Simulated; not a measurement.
# C5H7NSi2: results and run times by method

C5H7NSi2 (SMILES N#CC1=C[SiH2]C=C[SiH2]1) has 15 atoms, and is taken here as neutral and with spin multiplicity 1. A run at the CCSD(T)/def2-SVP level (155 basis functions) finished in 36 s, on 4 threads of an Arm Neoverse V1. Every run below took under a minute.

Neighbour distances include: Si–C 1.87 to 1.90 Å, C–N 1.17 Å, C–C 1.35 to 1.43 Å, Si–H 1.49 to 1.50 Å. Single points, computed with an electronic-structure code. Each one ran with 4 threads of an Arm Neoverse V1.

| Method | Basis | Energy (hartree) | Correlation energy (hartree) | Wall time | Notes |
| --- | --- | --- | --- | --- | --- |
| MP2 | def2-TZVPP (368 functions) | −827.00525 | −1.19668 | 14 s | 16 frozen orbitals |
| CCSD(T) | def2-SVP (155 functions) | −826.41724 | −1.09225 | 36 s | 16 frozen orbitals |

No ratio is drawn from the two times, since the runs differ in settings.

Another geometry was used too. Neighbour distances include: Si–C 1.88 to 1.90 Å, C–N 1.15 Å, C–C 1.33 to 1.41 Å, Si–H 1.47 Å. Single point, computed with an electronic-structure code. Settings: def2-SVP (155 functions); no search from other starts. r²SCAN-D4 took 2.2 s on 4 threads of an Arm Neoverse V1. Result: energy −827.86244 hartree.

The CCSD(T)/def2-SVP run was launched with `dft run input.yaml --threads 4 --pin off --max-ram 7830MiB --events-out events.jsonl --progress --plain --runs-dir runs`.

Each time is the wall time of a single run on a shared host, where other jobs can slow it. The times of the program are those of a development build of December 2026. Unless noted, its times include a search for a lower state from other starts. Results belong to these settings; their convergence is not shown here.
